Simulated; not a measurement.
What MP2 and CCSD(T) cost for CH10NPSi3

CH10NPSi3 has 16 atoms, and is taken here as neutral and with spin multiplicity 1. A run at the CCSD(T)/def2-SVP level (150 basis functions) needed 20 s, on 4 threads of an Arm Neoverse V1. Every run below took under a minute.

Neighbour distances include: Si–P 2.30 Å, Si–Si 2.76 Å, Si–N 1.75 to 1.76 Å, Si–C 1.89 Å. Single points, computed with an electronic-structure code. Hardware for each run: 4 threads of an Arm Neoverse V1.

Method   Basis                       Energy (hartree)  Correlation energy (hartree)  Wall time  Notes
MP2      def2-TZVPP (370 functions)  −1306.74051       −0.90734                      11 s       22 frozen orbitals
CCSD(T)  def2-SVP (150 functions)    −1306.12449       −0.83277                      20 s       22 frozen orbitals

No ratio is drawn from the two times, since the runs differ in settings.

The CCSD(T)/def2-SVP run was launched with:
    dft run input.yaml --threads 4 --pin off --max-ram 7830MiB --events-out events.jsonl --progress --plain --runs-dir runs

Times are wall-clock times, each measured once on a shared host, where other jobs can slow it. The times of the program are those of a development build of December 2026. Unless noted, its times include a search for a lower state from other starts. The results hold for the settings shown, and need not be converged.
